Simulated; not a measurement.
# What HF and r²SCAN cost for GaGeH3O

GaGeH3O (SMILES [OH][GeH-][GaH+]) has 6 atoms, and is taken here as neutral and with spin multiplicity 1. A run at the r²SCAN-D4/def2-SVP level (93 basis functions) needed 1.5 s, on 2 threads of an Intel Xeon Platinum 8259CL (Cascade Lake). Every run below took under ten seconds.

Neighbour distances include: Ga–Ge 2.70 Å, Ge–O 1.78 Å, Ge–H 1.75 Å, Ga–H 1.86 Å. Single points, run with an electronic-structure code. Hardware for each run: 2 threads of an Intel Xeon Platinum 8259CL (Cascade Lake).

| Method | Basis | Energy (hartree) | HOMO–LUMO gap (eV) | Wall time | Notes |
| --- | --- | --- | --- | --- | --- |
| r²SCAN-D4 | def2-SVP (93 functions) | −4078.22266 | 2.56 | 1.5 s | no search from other starts |
| HF | STO-3G (44 functions) | −4028.04038 | – | 2.0 s |  |

No ratio is drawn from the two times, since the runs differ in settings.

The r²SCAN-D4/def2-SVP run was launched with `dft run input.yaml --threads 2 --pin off --max-ram 4350MiB --events-out events.jsonl --progress --plain --runs-dir runs`.

Each time is the wall time of a single run on a host shared with other jobs, which makes it rough. The times of the program are those of a development build of December 2026. Unless noted, its times include a search for a lower state from other starts. The results hold for the settings shown, and need not be converged.
